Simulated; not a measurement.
# How long does CCSD(T) take for C2H4BFOS?

C2H4BFOS (SMILES CC1(S)OB1F) has 10 atoms, and is taken here as neutral and with spin multiplicity 1. A run at the CCSD(T)/def2-TZVPP level (253 basis functions) finished in 1.7 min, on 4 threads of an Intel Xeon Platinum 8375C (Ice Lake). Every run below took under five minutes.

Neighbour distances include: C–S 1.77 Å, C–O 1.58 Å, B–F 1.31 Å, B–O 1.32 Å. Single points, run with an electronic-structure code. Hardware for each run: 4 threads of an Intel Xeon Platinum 8375C (Ice Lake).

| Method | Basis | Energy (hartree) | Correlation energy (hartree) | HOMO–LUMO gap (eV) | Dipole (D) | Wall time | Notes |
| --- | --- | --- | --- | --- | --- | --- | --- |
| LDA | def2-TZVPP (253 functions) | −673.37867 | – | 5.05 | – | 1.2 s |  |
| revPBE-D4 | def2-TZVPP (253 functions) | −676.78010 | – | 5.14 | – | 1.9 s |  |
| B97M-V | def2-TZVPP (253 functions) | −676.77068 | – | 5.61 | – | 6.0 s |  |
| r²SCAN-D4 | def2-TZVPP (253 functions) | −676.75012 | – | 5.68 | 1.54 | 3.6 s | also forces |
| CAM-B3LYP-D4 | def2-TZVPP (253 functions) | −676.82422 | – | 9.50 | – | 2.9 s |  |
| HSE06-D4 | def2-TZVPP (253 functions) | −676.45608 | – | 6.46 | – | 2.7 s |  |
| PBE0-D4 | def2-TZVPP (253 functions) | −676.47726 | – | 7.23 | – | 2.5 s |  |
| PBE-QIDH | def2-TZVPP (253 functions) | −676.34552 | – | – | – | 4.7 s | 10 frozen orbitals |
| MP2 | def2-QZVPP (475 functions) | −675.95592 | −1.17399 | – | – | 17 s | 10 frozen orbitals |
| RPA@PBE | def2-TZVPP (253 functions) | −676.40497 | −1.71822 | – | – | 4.4 s | 10 frozen orbitals |
| CCSD(T) | def2-TZVPP (253 functions) | −675.92405 | −1.16601 | – | – | 1.7 min | 10 frozen orbitals |

On like hardware and at like settings, PBE-QIDH/def2-TZVPP took about 3.7 times as long as LDA/def2-TZVPP, RPA@PBE/def2-TZVPP about 3.5 times and CCSD(T)/def2-TZVPP about 82 times. No ratio to LDA/def2-TZVPP is drawn for r²SCAN-D4/def2-TZVPP or MP2/def2-QZVPP, since the runs differ in settings.

Times are wall-clock times, each measured once on a shared host, where other jobs can slow it. The times of the program are those of a development build of December 2026. Unless noted, its times include a search for a lower state from other starts. Results belong to these settings; their convergence is not shown here.
